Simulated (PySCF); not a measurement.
How long does PBE0 take for CH3ClO2Si?

CH3ClO2Si (SMILES O=C=O.[SiH3]Cl) has 8 atoms, and is taken here as neutral and with spin multiplicity 1. An NMR calculation at the PBE0/pcSseg-2 level (236 basis functions) took 28 s in PySCF, on 1 thread of an Arm Neoverse V1. Every run below took under a minute.

Neighbour distances: Si–Cl 2.09 Å, C–O 1.16 Å, Si–H 1.49 Å. No bond of normal length joins SiH3Cl and CO2, which come within 3.11 Å. TDDFT calculation with polarisability, computed with PySCF 2.14.0 (with in-house routines). Settings: def2-SVPD (141 functions); density fitting. CAM-B3LYP (6 singlets and 2 triplets) took 16 s on 1 thread of an Arm Neoverse V1. Result: lowest singlet excitation 7.38 eV, HOMO–LUMO gap 10.91 eV.

The geometry is the same as above. NMR calculation with field gradients, computed with PySCF 2.14.0 (with in-house routines). Settings: pcSseg-2 (236 functions); density fitting. PBE0 took 28 s on 1 thread of an Arm Neoverse V1. Result: mean C shielding 51.3 ppm, mean H shielding 26.19 ppm, HOMO–LUMO gap 8.72 eV.

Times are wall-clock times, each measured once on a host shared with other jobs, which makes it rough. The results hold for the settings shown, and need not be converged.
